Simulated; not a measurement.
# BeP at 12 levels of theory: results, times and hardware

BeP has 2 atoms, and is taken here with a charge of +1 and with spin multiplicity 1. A run at the CCSD(T)/def2-QZVPP level (106 basis functions) needed 3.9 s, on 1 thread of an Arm Neoverse V1.

Neighbour distances: Be–P 2.00 Å. The geometry need not be a minimum. Single points, run with an electronic-structure code.

| Method | Basis | Energy (hartree) | Correlation energy (hartree) | Wall time | Hardware | Notes |
| --- | --- | --- | --- | --- | --- | --- |
| PBE | cc-pVDZ (32 functions) | −355.48665 | – | 2.4 s | 1 thread, Intel Xeon 6975P-C (Granite Rapids) | unrestricted |
| r²SCAN | cc-pVDZ (32 functions) | −355.64182 | – | 3.6 s | 1 thread, Intel Xeon 6975P-C (Granite Rapids) | unrestricted |
| HF | cc-pVDZ (32 functions) | −355.01455 | – | 0.30 s | 1 thread, Intel Xeon 6975P-C (Granite Rapids) | unrestricted |
| B3LYP | cc-pVDZ (32 functions) | −355.70157 | – | 1.3 s | 1 thread, Intel Xeon 6975P-C (Granite Rapids) | unrestricted |
| PBE0 | cc-pVDZ (32 functions) | −355.52125 | – | 1.4 s | 1 thread, Intel Xeon 6975P-C (Granite Rapids) | unrestricted |
| ωB97M-V | cc-pVDZ (32 functions) | −355.64946 | – | 3.4 s | 1 thread, Intel Xeon 6975P-C (Granite Rapids) | unrestricted |
| B2PLYP | cc-pVDZ (32 functions) | −355.53144 | – | 1.4 s | 1 thread, Intel Xeon 6975P-C (Granite Rapids) | 6 frozen orbitals; unrestricted |
| RPA@PBE | cc-pVDZ (32 functions) | −355.20481 | −0.20292 | 3.2 s | 1 thread, Intel Xeon 6975P-C (Granite Rapids) | 6 frozen orbitals; unrestricted |
| MRCISD+Q(2,2) | cc-pVDZ (32 functions) | −355.11665 | – | 0.69 s | 1 thread, Arm Neoverse V2 | frozen core |
| CCSD(T) | cc-pVDZ (32 functions) | −355.10868 | −0.14175 | 0.30 s | 1 thread, Intel Xeon 6975P-C (Granite Rapids) | 6 frozen orbitals |
| CCSD(T) | def2-QZVPP (106 functions) | −355.16105 | −0.17918 | 3.9 s | 1 thread, Arm Neoverse V1 | 6 frozen orbitals |
| full CI | cc-pVDZ (32 functions) | −355.11670 | – | 8.5 s | 1 thread, Intel Xeon 6975P-C (Granite Rapids) | 6 frozen orbitals |

No ratio to PBE/cc-pVDZ is drawn for the higher levels, because of different hardware or settings or searches for a lower state. ⟨S²⟩ of the unrestricted determinant reaches 1.02, against 0.00 for a pure spin state.

Another geometry was used too. Neighbour distances: Be–P 2.40 Å. The geometry need not be a minimum. Single points, run with an electronic-structure code. Settings: cc-pVDZ (32 functions). Each run used 1 thread of an Arm Neoverse V2.

| Method | Energy (hartree) | Correlation energy (hartree) | Wall time | Notes |
| --- | --- | --- | --- | --- |
| PBE | −355.47040 | – | 4.1 s | unrestricted |
| MP2 | −355.05241 | −0.10674 | 0.30 s | 5 frozen orbitals; also forces |

No ratio is drawn from the two times, since the runs differ in settings. ⟨S²⟩ of the unrestricted determinant reaches 1.01, against 0.00 for a pure spin state.

The CCSD(T)/def2-QZVPP run was launched with `dft run in.yaml --threads 1 --pin off --events-out ev --progress --plain --max-ram 2393MiB`.

Times are wall-clock times, each measured once on a host shared with other jobs, which makes it rough. The program was a development build of December 2026, and later builds may differ in speed. Unless noted, its times include a search for a lower state from other starts. Results belong to these settings; their convergence is not shown here.
